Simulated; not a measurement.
C15H19N: results and run times by method

C15H19N (SMILES [C-]#[N+]C12CC3C4CC5CC3C(C1)C(C5)C4C2) has 35 atoms, and is taken here as neutral and with spin multiplicity 1. A run at the CCSD(T)/def2-SVP level (319 basis functions) finished in 33 s, on one NVIDIA H100 GPU and 2 threads of an AMD EPYC 7R13 (Zen 3), building on an earlier run.

Neighbour distances: C–N 1.19 to 1.43 Å, C–C 1.53 to 1.55 Å, C–H 1.11 Å. Single points, computed with an electronic-structure code. Settings: no search from other starts. Hardware for each run: one NVIDIA H100 GPU and 2 threads of an AMD EPYC 7R13 (Zen 3).

Method     Basis                      Energy (hartree)  Correlation energy (hartree)  HOMO–LUMO gap (eV)  Dipole (D)  Wall time  Notes
PBE-D4     def2-TZVP (610 functions)  −637.20856        –                             6.34                –           15 s       density fitting; started from an earlier run
B97M-V     def2-TZVP (610 functions)  −638.04409        –                             6.83                –           13 s       density fitting; started from an earlier run
r²SCAN-D4  def2-TZVP (610 functions)  −637.65108        –                             7.01                4.87        17 s       density fitting; started from an earlier run; also forces
HF         6-31G (182 functions)      −633.27872        –                             15.86               –           7.5 s
B3LYP-D4   6-31G (182 functions)      −637.69246        –                             8.69                –           10 s
PBE0-D4    def2-TZVP (610 functions)  −637.29718        –                             8.41                –           11 s       density fitting; started from an earlier run
B2PLYP     def2-TZVP (610 functions)  −637.41838        –                             –                   –           49 s       16 frozen orbitals; density fitting; started from an earlier run
MP2        def2-TZVP (610 functions)  −636.37860        −2.62685                      –                   –           13 s       16 frozen orbitals; started from an earlier run
RPA@PBE    def2-TZVP (610 functions)  −637.80293        −4.20108                      –                   –           15 s       16 frozen orbitals; started from an earlier run
CCSD(T)    def2-SVP (319 functions)   −635.51604        −2.42825                      –                   –           33 s       16 frozen orbitals; started from an earlier run

No ratio to PBE-D4/def2-TZVP is drawn for the higher levels, because of different settings or a start from an earlier run.

The CCSD(T)/def2-SVP run was launched with:
    dft run in.yaml --threads 2 --pin off --events-out ev --progress --plain --max-ram 32768MiB --backend cuda --devices 0, --max-vram 18GiB

Each time is the wall time of a single run on a shared host, where other jobs can slow it. Other jobs may have used the GPU too. The times of the program are those of a development build of December 2026. The results hold for the settings shown, and need not be converged.
